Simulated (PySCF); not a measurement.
# How long does MP2 take for C2H6O3Sn?

C2H6O3Sn has 12 atoms, and is taken here with a charge of +1 and with spin multiplicity 2. A run at the MP2/def2-TZVPP level (289 basis functions) took 2.7 min in PySCF, on 2 threads of an Intel Xeon Platinum 8375C (Ice Lake). Every run below took under ten minutes.

Neighbour distances include: Sn–O 1.91 to 1.93 Å, Sn–C 2.28 Å, C–C 1.32 Å, O–H 0.96 to 0.97 Å. Single points, computed with PySCF 2.14.0. Settings: def2-TZVPP (289 functions); unrestricted; density fitting; core potential. Each one ran with 2 threads of an Intel Xeon Platinum 8375C (Ice Lake).
- PBE-D4: 75 s; energy −519.28277 hartree
- SVWN5: 53 s; energy −516.93922 hartree
- ωB97M-V: 4.4 min; energy −519.45751 hartree
- B2PLYP (9 frozen orbitals): 7.1 min; energy −519.18837 hartree
- MP2 (9 frozen orbitals): 2.7 min; energy −518.34108 hartree, correlation energy −1.32203 hartree

At the same numerical settings on the same kind of machine, ωB97M-V took about 3.5 times as long as PBE-D4, B2PLYP about 5.7 times and MP2 about 2.2 times.

The MP2 run was launched with `python input.py`.

Each time is the wall time of a single run on a host shared with other jobs, which makes it rough. The results hold for the settings shown, and need not be converged.
